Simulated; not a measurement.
# Timings for TiTaRe2: PBE and r²SCAN

The system is a crystal of composition TiTaRe2. A relaxation of cell and atoms at the r²SCAN level (4 atoms, 12×12×12 k mesh) took 35 s, on 1 thread of an Intel Xeon 6975P-C (Granite Rapids).

Starting cell: 4 atoms, space group Fm-3m, edges of 4.460 Å, angles of 60°, 15.69 Å³ per atom. Relaxations of cell and atoms, run with an electronic-structure code. Settings: a 12×12×12 k mesh; no spin polarisation.

| Method | Basis | Relaxed volume (Å³/atom) | Gap (eV) | Wall time | Hardware |
| --- | --- | --- | --- | --- | --- |
| PBE | PAW, 420 eV | 15.82 | none | 29 s | 1 thread, Arm Neoverse V2 |
| r²SCAN | PAW, 500 eV | 15.60 | none | 35 s | 1 thread, Intel Xeon 6975P-C (Granite Rapids) |

No cost ratio is given, since the runs differ in hardware and settings.

The r²SCAN run was launched with `dft run input.yaml --threads 1 --pin off --max-ram 2560MiB --backend cpu --events-out ev --progress --plain --runs-dir out`.

Each time is the wall time of a single run on a host shared with other jobs, which makes it rough. The times of the program are those of a development build of December 2026. The results hold for the settings shown, and need not be converged.
